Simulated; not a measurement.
The cost of calculations on YbNi2Si2

The system is a crystal of composition YbNi2Si2. A run at the r²SCAN level (5 atoms, 5×5×5 k mesh) finished in 13 s, on 1 thread of an Arm Neoverse V2. Every run below took under a minute.

Starting cell: 5 atoms, space group I4/mmm, edges of 5.440 Å, angles of 138.5°, 138.5° and 60.2°, 14.02 Å³ per atom. Relaxation of cell and atoms, run with an electronic-structure code. Settings: plane waves to 420 eV with PAW; a 7×7×7 k mesh; spin-polarised. PBE took 46 s on 1 thread of an Intel Xeon 6975P-C (Granite Rapids). Result: relaxed volume 15.01 Å³/atom, no gap.

Another cell: 5 atoms, space group I4/mmm, edges of 3.981, 3.981 and 5.552 Å, angles of 69°, 69° and 90°, 15.17 Å³ per atom. Single point with forces and stress, run with an electronic-structure code. Settings: plane waves to 500 eV with PAW; a 5×5×5 k mesh; no spin polarisation. r²SCAN took 13 s on 1 thread of an Arm Neoverse V2. Result: no gap, pressure −4.7 GPa, largest force 0.658 eV/Å.

The forces show that the atoms are well away from equilibrium.

The r²SCAN run was launched with:
    dft run input.yaml --threads 1 --pin off --max-ram 2560MiB --backend cpu --events-out ev --progress --plain --runs-dir out

Each time is the wall time of a single run on a host shared with other jobs, which makes it rough. The times of the program are those of a development build of December 2026. With spin, its times can include a search for a lower state. The results hold for the settings shown, and need not be converged.
